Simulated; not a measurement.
# C4H7BrF2: results and run times by method

C4H7BrF2 (SMILES CC(F)(Br)CCF) has 14 atoms, and is taken here as neutral and with spin multiplicity 1. A run at the CCSD(T)/def2-SVP level (151 basis functions) needed 46 s, on 4 threads of an Arm Neoverse V2. Every run below took under a minute.

Neighbour distances: C–Br 2.01 Å, C–F 1.37 to 1.39 Å, C–C 1.51 to 1.52 Å, C–H 1.10 to 1.11 Å. Single points, computed with an electronic-structure code. Each run used 4 threads of an Arm Neoverse V2.

| Method | Basis | Energy (hartree) | Correlation energy (hartree) | Wall time | Notes |
| --- | --- | --- | --- | --- | --- |
| MP2 | def2-TZVPP (332 functions) | −2928.44729 | −1.46243 | 8.4 s | 15 frozen orbitals |
| CCSD(T) | def2-SVP (151 functions) | −2927.49291 | −1.24598 | 46 s | 15 frozen orbitals |

No cost ratio is given, since the runs differ in settings.

Another geometry was used too. Neighbour distances: C–Br 2.00 Å, C–F 1.37 Å, C–C 1.51 to 1.53 Å, C–H 1.09 Å. Single point, run with an electronic-structure code. Settings: def2-SVP (151 functions); no search from other starts. r²SCAN-D4 took 1.8 s on 4 threads of an Arm Neoverse V2. Result: energy −2929.71508 hartree.

The CCSD(T)/def2-SVP run was launched with `dft run input.yaml --threads 4 --pin off --max-ram 7830MiB --events-out events.jsonl --progress --plain --runs-dir runs`.

Each time is the wall time of a single run on a host shared with other jobs, which makes it rough. The times of the program are those of a development build of December 2026. Unless noted, its times include a search for a lower state from other starts. The results hold for the settings shown, and need not be converged.
